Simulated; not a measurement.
What BLYP and CCSD(T) cost for BSiNH5SOF

BSiNH5SOF (SMILES O[SiH](F)NBS) has 11 atoms, and is taken here as neutral and with spin multiplicity 1. A run at the CCSD(T)/def2-TZVPP level (278 basis functions) took 3.4 min, on 4 threads of a virtual AMD Turin. Every run below took under five minutes.

Neighbour distances include: Si–F 1.59 Å, Si–O 1.62 Å, Si–N 1.72 Å, B–S 1.81 Å. Single points, run with an electronic-structure code. Each one ran with 4 threads of a virtual AMD Turin.

Method        Basis                       Energy (hartree)  Correlation energy (hartree)  HOMO–LUMO gap (eV)  Dipole (D)  Wall time  Notes
BLYP-D4       def2-TZVPP (278 functions)  −945.68535        –                             5.27                –           2.6 s
revPBE-D4     def2-TZVPP (278 functions)  −945.52255        –                             5.32                –           2.5 s
B97M-V        def2-TZVPP (278 functions)  −945.49373        –                             5.95                –           7.0 s
r²SCAN-D4     def2-TZVPP (278 functions)  −945.55175        –                             5.86                1.23        5.5 s      also forces
CAM-B3LYP-D4  def2-TZVPP (278 functions)  −945.66912        –                             9.79                –           5.5 s
HSE06-D4      def2-TZVPP (278 functions)  −945.16859        –                             6.62                –           4.8 s
PBE0-D4       def2-TZVPP (278 functions)  −945.19499        –                             7.40                –           3.8 s
PBE-QIDH      def2-TZVPP (278 functions)  −944.99070        –                             –                   –           6.5 s      14 frozen orbitals
MP2           def2-QZVPP (518 functions)  −944.40160        −1.18005                      –                   –           24 s       14 frozen orbitals
RPA@PBE       def2-TZVPP (278 functions)  −944.85696        −1.74322                      –                   –           6.0 s      14 frozen orbitals
CCSD(T)       def2-TZVPP (278 functions)  −944.36032        −1.17198                      –                   –           3.4 min    14 frozen orbitals

With matching settings and hardware, PBE-QIDH/def2-TZVPP took about 2.5 times as long as BLYP-D4/def2-TZVPP, RPA@PBE/def2-TZVPP about 2.3 times and CCSD(T)/def2-TZVPP about 79 times. No ratio to BLYP-D4/def2-TZVPP is drawn for r²SCAN-D4/def2-TZVPP or MP2/def2-QZVPP, since the runs differ in settings.

Times are wall-clock times, each measured once on a shared host, where other jobs can slow it. The program was a development build of December 2026, and later builds may differ in speed. Unless noted, its times include a search for a lower state from other starts. Results belong to these settings; their convergence is not shown here.
